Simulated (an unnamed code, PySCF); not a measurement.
How long does CCSD(T) take for CAlCl2N?

CAlCl2N has 5 atoms, and is taken here as neutral and with spin multiplicity 1. A run at the CCSD(T)/def2-TZVPP level (188 basis functions) took 33 s in the unnamed code, on 4 threads of an Arm Neoverse V1, building on an earlier run.

Neighbour distances: Al–Cl 2.08 Å, Al–C 1.92 Å, C–N 1.17 Å. Single points, computed with the unnamed code. Settings: no search from other starts; started from an earlier run. Hardware for each run: 4 threads of an Arm Neoverse V1.

Method     Basis                       Energy (hartree)  Correlation energy (hartree)  HOMO–LUMO gap (eV)  Wall time  Notes
LDA        def2-TZVP (173 functions)   −1251.08562       –                             5.15                0.75 s
PBE-D4     def2-TZVP (173 functions)   −1255.28238       –                             5.27                1.2 s
r²SCAN-D4  def2-TZVP (173 functions)   −1255.76488       –                             5.85                3.0 s
HF         def2-TZVP (173 functions)   −1253.46647       –                             13.75               1.2 s
B3LYP-D4   def2-TZVP (173 functions)   −1255.95945       –                             6.99                1.8 s
LC-ωPBE    def2-TZVP (173 functions)   −1255.48779       –                             12.47               1.6 s
ωB97M-V    def2-TZVP (173 functions)   −1255.82550       –                             11.59               6.0 s
B2PLYP     def2-TZVP (173 functions)   −1255.46238       –                             –                   3.1 s      17 frozen orbitals
MP2        def2-TZVP (173 functions)   −1254.23000       −0.76353                      –                   1.5 s      17 frozen orbitals
RPA@PBE    def2-TZVP (173 functions)   −1254.62834       −1.21495                      –                   2.6 s      17 frozen orbitals
CCSD(T)    def2-TZVPP (188 functions)  −1254.30917       −0.84244                      –                   33 s       17 frozen orbitals

No ratio to PBE-D4/def2-TZVP is drawn for the higher levels, because of different settings or a start from an earlier run.

Another geometry was used too. Neighbour distances: Al–Cl 2.06 Å, Al–C 1.91 Å, C–N 1.15 Å. Single points with forces, run with PySCF 2.14.0. Each one ran with 1 thread of an Intel Xeon at 2.7 GHz.

Method  Basis                      Energy (hartree)  HOMO–LUMO gap (eV)  Dipole (D)
PBE     6-311+G** (134 functions)  −1255.25289       5.27                2.14
r²SCAN  6-31G (57 functions)       −1255.53510       5.68                1.38
HF      def2-SVP (82 functions)    −1252.95846       13.91               2.17
PBE0    def2-SVP (82 functions)    −1254.86273       7.58                2.12

The CCSD(T)/def2-TZVPP run was launched with:
    dft run in.yaml --threads 4 --pin off --events-out ev --progress --plain --max-ram 3916MiB

Times are wall-clock times, each measured once on a shared host, where other jobs can slow it. The unnamed code was a development build of December 2026, and later builds may differ in speed. Results belong to these settings; their convergence is not shown here.
